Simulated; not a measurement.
# How long does CCSD(T) take for C2H3NSi?

C2H3NSi has 7 atoms, and is taken here as neutral and with spin multiplicity 1. A run at the CCSD(T)/def2-TZVPP level (177 basis functions) needed 37 s, on 2 threads of an Arm Neoverse V1.

Neighbour distances: Si–N 1.77 Å, C–N 1.23 Å, C–C 1.32 Å, Si–H 1.48 Å. Single points, computed with an electronic-structure code. Settings: def2-TZVPP (177 functions). Hardware for each run: 2 threads of an Arm Neoverse V1.

| Method | Energy (hartree) | Correlation energy (hartree) | HOMO–LUMO gap (eV) | Wall time | Notes |
| --- | --- | --- | --- | --- | --- |
| PBE-D4 | −421.81484 | – | – | 3.8 s |  |
| r²SCAN-D4 | −422.02089 | – | – | 5.5 s |  |
| B3LYP-D4 | −422.16440 | – | – | 3.0 s |  |
| PBE0-D4 | −421.84193 | – | 2.23 | 3.1 s |  |
| ωB97M-V | −422.06058 | – | – | 20 s |  |
| CCSD(T) | −421.40661 | −0.64993 | – | 37 s | 8 frozen orbitals |

At the same numerical settings on the same kind of machine, r²SCAN-D4 took about 1.5 times as long as PBE-D4, ωB97M-V about 5.2 times and CCSD(T) about 9.7 times.

The CCSD(T) run was launched with `dft run in.yaml --threads 2 --pin off --events-out ev --progress --plain --max-ram 4352MiB`.

Each time is the wall time of a single run on a host shared with other jobs, which makes it rough. The times of the program are those of a development build of December 2026. Unless noted, its times include a search for a lower state from other starts. The results hold for the settings shown, and need not be converged.
